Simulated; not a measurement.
# The cost of calculations on CaMgO2

The system is a periodic cell of composition CaMgO2. A run at the HSE06 level (64 atoms, 1×1×1 k mesh) took 41 s, on one NVIDIA H100 GPU and 2 threads of an AMD EPYC 7R13 (Zen 3). Every run below took under a minute.

Cell: 64 atoms, space group P1, edges of 9.057 Å, angles of 90°, 11.61 Å³ per atom. Single point with forces, populations and analysis of states, run with an electronic-structure code. Settings: plane waves to 420 eV with PAW; a 1×1×1 k mesh; no spin polarisation. HSE06 took 41 s on one NVIDIA H100 GPU and 2 threads of an AMD EPYC 7R13 (Zen 3). Result: gap 5.72 eV, largest force 0.182 eV/Å.

Starting cell: 64 atoms, space group P1, edges of 8.982 Å, angles of 90°, 11.32 Å³ per atom. Relaxation of the atoms and part of the cell, computed with an electronic-structure code. Further output: populations and fields on a grid. Settings: plane waves to 420 eV with PAW; a 1×1×1 shifted k mesh; no spin polarisation; symmetry off. PBEsol took 36 s on one NVIDIA H100 GPU and 2 threads of an AMD EPYC 7R13 (Zen 3). Result: relaxed volume 11.61 Å³/atom, gap 4.95 eV.

The HSE06 run was launched with `dft run in.yaml --threads 2 --pin off --max-ram 20900MiB --runs-dir r --events-out ev --progress --plain --backend cuda --devices 0, --max-vram 18GiB`.

Times are wall-clock times, each measured once on a shared host, where other jobs can slow it. Other jobs may have used the GPU too. The program was a development build of December 2026, and later builds may differ in speed. Gaps are read on the k mesh, which can miss the band edges. The 1×1×1 mesh is coarse, and a denser one would cost more. The results hold for the settings shown, and need not be converged.
